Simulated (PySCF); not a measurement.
# C2H9BN at 2 levels of theory: results, times and hardware

C2H9BN (SMILES CC[BH2-]N) has 13 atoms, and is taken here with a charge of −1 and with spin multiplicity 1. A TDDFT calculation at the PBE0/def2-SVPD level (152 basis functions) took 13 s in PySCF, on 1 thread of an Arm Neoverse V1. Every run below took under a minute.

Neighbour distances include: C–C 1.52 Å, B–N 1.57 Å, B–C 1.65 Å, N–H 1.02 Å. TDDFT calculations with polarisability, computed with PySCF 2.14.0 (with in-house routines). Settings: density fitting. Each one ran with 1 thread of an Arm Neoverse V1.
- CAM-B3LYP (ANO-RCC-VDZP, 101 functions; 3 singlets and 2 triplets; Tamm–Dancoff): 7.7 s; lowest singlet excitation 4.01 eV, HOMO–LUMO gap 6.70 eV
- PBE0 (def2-SVPD, 152 functions; 6 singlets and 2 triplets; also fields on a grid): 13 s; lowest singlet excitation 4.17 eV, HOMO–LUMO gap 5.27 eV

No cost ratio is given, since the runs differ in settings.

Times are wall-clock times, each measured once on a host shared with other jobs, which makes it rough. The results hold for the settings shown, and need not be converged.
